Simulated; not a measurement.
# B32P32F at 2 levels of theory: results, times and hardware

The system is a supercell of composition B32P32F with a charge of −1 per cell. A run at the HSE06 level (65 atoms, 1×1×1 shifted k mesh) took 30 s, on one NVIDIA H100 GPU and 2 threads of an AMD EPYC 7R13 (Zen 3).

Cell: 65 atoms, edges of 9.040 Å, angles of 90°, 11.37 Å³ per atom. Single point with forces, populations and analysis of states, computed with an electronic-structure code. Settings: plane waves to 420 eV with PAW; a 1×1×1 shifted k mesh; no spin polarisation; symmetry off. HSE06 took 30 s on one NVIDIA H100 GPU and 2 threads of an AMD EPYC 7R13 (Zen 3). Result: gap 2.86 eV, largest force 0.069 eV/Å.

Starting cell: 65 atoms, edges of 9.040 Å, angles of 90°, 11.37 Å³ per atom. Its atoms' positions may differ from those above. Relaxation of the atoms, computed with an electronic-structure code. Further output: populations. Settings: plane waves to 420 eV with PAW; a 1×1×1 shifted k mesh; no spin polarisation; symmetry off. PBEsol took 2.6 s on one NVIDIA GB200 GPU and 8 threads of an Arm Neoverse V2. Result: gap 1.90 eV.

The HSE06 run was launched with `dft run in.yaml --threads 2 --pin off --max-ram 20900MiB --runs-dir r --events-out ev --progress --plain --backend cuda --devices 0, --max-vram 18GiB`.

Each time is the wall time of a single run on a shared host, where other jobs can slow it. Other jobs may have used the GPU too. The times of the program are those of a development build of December 2026. Gaps lie between the cell's highest filled and lowest empty level on the k mesh. Results belong to these settings; their convergence is not shown here.
